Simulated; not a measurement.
# Timings for CH6BFSi2: PBE, CCSD(T) and more

CH6BFSi2 has 11 atoms, and is taken here as neutral and with spin multiplicity 1. A run at the CCSD(T)/def2-TZVPP level (261 basis functions) finished in 60 s, on 4 threads of an Intel Xeon 6975P-C (Granite Rapids). Every run below took under five minutes.

Neighbour distances include: Si–F 1.60 Å, Si–C 1.85 Å, B–Si 1.85 to 1.86 Å, Si–H 1.49 Å. Single points, computed with an electronic-structure code. Each one ran with 4 threads of an Intel Xeon 6975P-C (Granite Rapids).

| Method | Basis | Energy (hartree) | Correlation energy (hartree) | HOMO–LUMO gap (eV) | Dipole (D) | Wall time | Notes |
| --- | --- | --- | --- | --- | --- | --- | --- |
| PBE-D4 | def2-TZVPP (261 functions) | −745.00329 | – | 2.43 | 2.51 | 2.9 s | also forces |
| r²SCAN-D4 | def2-TZVPP (261 functions) | −745.35394 | – | 2.69 | 2.58 | 3.4 s | also forces |
| B3LYP-D4 | def2-TZVPP (261 functions) | −745.55361 | – | 3.57 | 2.56 | 3.4 s | also forces |
| PBE0-D4 | def2-TZVPP (261 functions) | −745.06812 | – | 3.91 | – | 1.9 s |  |
| ωB97X-V | def2-TZVPP (261 functions) | −745.33566 | – | 7.73 | – | 5.5 s |  |
| B2PLYP | def2-TZVPP (261 functions) | −745.12456 | – | – | – | 4.2 s | 13 frozen orbitals |
| MP2 | def2-QZVPP (491 functions) | −744.28427 | −0.83257 | – | – | 21 s | 13 frozen orbitals |
| CCSD(T) | def2-TZVPP (261 functions) | −744.28110 | −0.85470 | – | – | 60 s | 13 frozen orbitals |

On like hardware and at like settings, r²SCAN-D4/def2-TZVPP took about 1.2 times as long as PBE-D4/def2-TZVPP, and B3LYP-D4/def2-TZVPP about 1.2 times. No ratio to PBE-D4/def2-TZVPP is drawn for the other higher levels, since the runs differ in settings.

The CCSD(T)/def2-TZVPP run was launched with `dft run in.yaml --threads 4 --pin off --events-out ev --progress --plain --max-ram 10444MiB`.

Each time is the wall time of a single run on a shared host, where other jobs can slow it. The times of the program are those of a development build of December 2026. Unless noted, its times include a search for a lower state from other starts. The results hold for the settings shown, and need not be converged.
